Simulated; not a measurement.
The cost of calculations on C4H4Zn

C4H4Zn has 9 atoms, and is taken here as neutral and with spin multiplicity 1. A run at the r²SCAN-D4/def2-SVP level (107 basis functions) needed 4.2 s, on 2 threads of an Intel Xeon at 2.5 GHz (Skylake/Cascade Lake). Every run below took under a minute.

Neighbour distances: Zn–C 2.29 Å, C–C 1.23 to 1.40 Å, C–H 1.06 to 1.08 Å. Single points, run with an electronic-structure code. Each run used 2 threads of an Intel Xeon at 2.5 GHz (Skylake/Cascade Lake).

Method     Basis                     Energy (hartree)  HOMO–LUMO gap (eV)  Wall time  Notes
r²SCAN-D4  def2-SVP (107 functions)  −1933.62288       2.22                4.2 s      no search from other starts
HF         STO-3G (42 functions)     −1908.96731       –                   11 s

No cost ratio is given, since the runs differ in settings.

The r²SCAN-D4/def2-SVP run was launched with:
    dft run input.yaml --threads 2 --pin off --max-ram 4350MiB --events-out events.jsonl --progress --plain --runs-dir runs

Each time is the wall time of a single run on a shared host, where other jobs can slow it. The program was a development build of December 2026, and later builds may differ in speed. Unless noted, its times include a search for a lower state from other starts. The results hold for the settings shown, and need not be converged.
